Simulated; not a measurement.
# The cost of calculations on C2H8AsGa

C2H8AsGa has 12 atoms, and is taken here with a charge of +1 and with spin multiplicity 2. A run at the PBE0-D4/def2-TZVP level (206 basis functions) needed 12 s, on 2 threads of an AMD EPYC 7R13 (Zen 3). Every run below took under a minute.

Neighbour distances: Ga–As 2.45 Å, Ga–C 1.99 Å, As–H 1.54 Å, C–H 1.11 Å. Single points, computed with an electronic-structure code. Settings: unrestricted; no search from other starts. Hardware for each run: 2 threads of an AMD EPYC 7R13 (Zen 3).

| Method | Basis | Energy (hartree) | Wall time | Notes |
| --- | --- | --- | --- | --- |
| PBE-D4 | def2-TZVP (206 functions) | −4240.75025 | 5.5 s | started from an earlier run |
| HF | def2-TZVP (206 functions) | −4237.59696 | 8.5 s | started from an earlier run |
| PBE0-D4 | def2-TZVP (206 functions) | −4240.86663 | 12 s |  |
| PBE0-DH | STO-3G (54 functions) | −4192.17673 | 10 s | 20 frozen orbitals |

No ratio to PBE-D4/def2-TZVP is drawn for PBE0-D4/def2-TZVP or PBE0-DH/STO-3G, since the runs differ in settings.

The PBE0-D4/def2-TZVP run was launched with `dft run in.yaml --threads 2 --pin off --events-out ev --progress --plain --max-ram 22528MiB --backend cpu`.

Each time is the wall time of a single run on a host shared with other jobs, which makes it rough. The program was a development build of December 2026, and later builds may differ in speed. Results belong to these settings; their convergence is not shown here.
